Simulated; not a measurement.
# C2H8ClNSi: results and run times by method

C2H8ClNSi (SMILES NC[SiH2]CCl) has 13 atoms, and is taken here as neutral and with spin multiplicity 1. A run at the CCSD(T)/def2-TZVPP level (289 basis functions) needed 3.6 min, on 4 threads of an Arm Neoverse V2. Every run below took under five minutes.

Neighbour distances include: C–Cl 1.79 Å, Si–C 1.88 to 1.89 Å, C–N 1.46 Å, Si–H 1.49 Å. Single points, computed with an electronic-structure code. Each one ran with 4 threads of an Arm Neoverse V2.

| Method | Basis | Energy (hartree) | Correlation energy (hartree) | HOMO–LUMO gap (eV) | Dipole (D) | Wall time | Notes |
| --- | --- | --- | --- | --- | --- | --- | --- |
| BLYP-D4 | def2-TZVPP (289 functions) | −885.48764 | – | 4.78 | – | 2.2 s |  |
| revPBE-D4 | def2-TZVPP (289 functions) | −885.38655 | – | 4.81 | – | 2.1 s |  |
| B97M-V | def2-TZVPP (289 functions) | −885.34079 | – | 5.47 | – | 11 s |  |
| r²SCAN-D4 | def2-TZVPP (289 functions) | −885.40627 | – | 5.39 | 0.96 | 5.5 s | also forces |
| HF | cc-pVTZ-DK (270 functions) | −885.41966 | – | – | – | 1.4 s |  |
| HSE06-D4 | def2-TZVPP (289 functions) | −885.09340 | – | 6.43 | – | 3.8 s |  |
| PBE0-D4 | def2-TZVPP (289 functions) | −885.11643 | – | 7.22 | – | 3.5 s |  |
| ωB97X-V | def2-TZVPP (289 functions) | −885.39280 | – | 11.75 | – | 8.0 s |  |
| B2PLYP | def2-TZVPP (289 functions) | −885.16990 | – | – | – | 6.5 s | 13 frozen orbitals |
| MP2 | def2-QZVPP (551 functions) | −884.32179 | −0.94676 | – | – | 25 s | 13 frozen orbitals |
| RPA@PBE | def2-TZVPP (289 functions) | −884.77921 | −1.48982 | – | – | 6.0 s | 13 frozen orbitals |
| CCSD(T) | def2-TZVPP (289 functions) | −884.32616 | −0.97955 | – | – | 3.6 min | 13 frozen orbitals |

With matching settings and hardware, B2PLYP/def2-TZVPP took about 2.9 times as long as BLYP-D4/def2-TZVPP, RPA@PBE/def2-TZVPP about 2.7 times and CCSD(T)/def2-TZVPP about 96 times. No ratio to BLYP-D4/def2-TZVPP is drawn for r²SCAN-D4/def2-TZVPP or MP2/def2-QZVPP, since the runs differ in settings.

The CCSD(T)/def2-TZVPP run was launched with `dft run in.yaml --threads 4 --pin off --events-out ev --progress --plain --max-ram 10444MiB`.

Each time is the wall time of a single run on a shared host, where other jobs can slow it. The times of the program are those of a development build of December 2026. Unless noted, its times include a search for a lower state from other starts. The results hold for the settings shown, and need not be converged.
